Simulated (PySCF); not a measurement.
# What BLYP and M06-L cost for EuNH6O3

EuNH6O3 has 11 atoms, and is taken here with a charge of −1 and with spin multiplicity 1. A run at the M06-L level (117 basis functions) took 13 s in PySCF, on 2 threads of an Arm Neoverse V2, building on an earlier run.

Neighbour distances: Eu–O 2.29 Å, Eu–N 2.75 Å, O–H 0.96 Å, N–H 1.02 Å. Single points with forces, computed with PySCF 2.14.0. Settings: Eu lcecp-0-SVP with ECP53, O def2-SVP, H def2-SVP, N def2-SVP (117 functions); density fitting; 7 f electrons in the core, outside the multiplicity; started from an earlier run. Each one ran with 2 threads of an Arm Neoverse V2.
- BLYP: 7.2 s; energy −313.25370 hartree, HOMO–LUMO gap 2.37 eV
- M06-L: 13 s; energy −313.31035 hartree, HOMO–LUMO gap 3.25 eV

No ratio is drawn from the two times, because of a start from an earlier run. The highest filled level lies above zero in at least one run, where the extra charge is then held only by the finite basis.

The M06-L run was launched with `OMP_NUM_THREADS=2 python run.py`.

Each time is the wall time of a single run on a shared host, where other jobs can slow it. The results hold for the settings shown, and need not be converged.
